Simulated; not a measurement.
# What HF and r²SCAN cost for C3H4LiMg

C3H4LiMg has 9 atoms, and is taken here as neutral and with spin multiplicity 2. A run at the r²SCAN-D4/def2-SVP level (89 basis functions) finished in 7.2 s, on 2 threads of an Arm Neoverse N1. Every run below took under ten seconds.

Neighbour distances include: Mg–C 2.14 Å, Li–Mg 2.68 Å, C–C 1.32 to 1.54 Å, Li–C 2.22 to 2.31 Å. Single points, computed with an electronic-structure code. Settings: unrestricted. Each run used 2 threads of an Arm Neoverse N1.
- r²SCAN-D4 (def2-SVP, 89 functions; no search from other starts): 7.2 s; energy −323.88567 hartree
- HF (STO-3G, 33 functions): 0.73 s; energy −318.83264 hartree

No cost ratio is given, since the runs differ in settings.

The r²SCAN-D4/def2-SVP run was launched with `dft run input.yaml --threads 2 --pin off --max-ram 4350MiB --events-out events.jsonl --progress --plain --runs-dir runs`.

Each time is the wall time of a single run on a host shared with other jobs, which makes it rough. The program was a development build of December 2026, and later builds may differ in speed. Unless noted, its times include a search for a lower state from other starts. The results hold for the settings shown, and need not be converged.
